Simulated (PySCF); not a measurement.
Timings for C5H10AlF: CAM-B3LYP and BHandHLYP

C5H10AlF has 17 atoms, and is taken here as neutral and with spin multiplicity 1. An NMR calculation at the BHandHLYP/pcSseg-1 level (176 basis functions) needed 16 s in PySCF, on 1 thread of an Arm Neoverse V2. Every run below took under a minute.

Neighbour distances include: Al–F 2.16 Å, Al–C 1.99 to 2.06 Å, C–F 1.41 Å, C–C 1.32 to 1.46 Å. NMR calculations, computed with PySCF 2.14.0 (with in-house routines). Settings: pcSseg-1 (176 functions); density fitting. Each one ran with 1 thread of an Arm Neoverse V2.

Method     Mean C shielding (ppm)  Mean H shielding (ppm)  HOMO–LUMO gap (eV)  Wall time
BHandHLYP  129.0                   30.68                   8.69                16 s
CAM-B3LYP  126.8                   30.56                   9.10                22 s

Each time is the wall time of a single run on a shared host, where other jobs can slow it. Results belong to these settings; their convergence is not shown here.
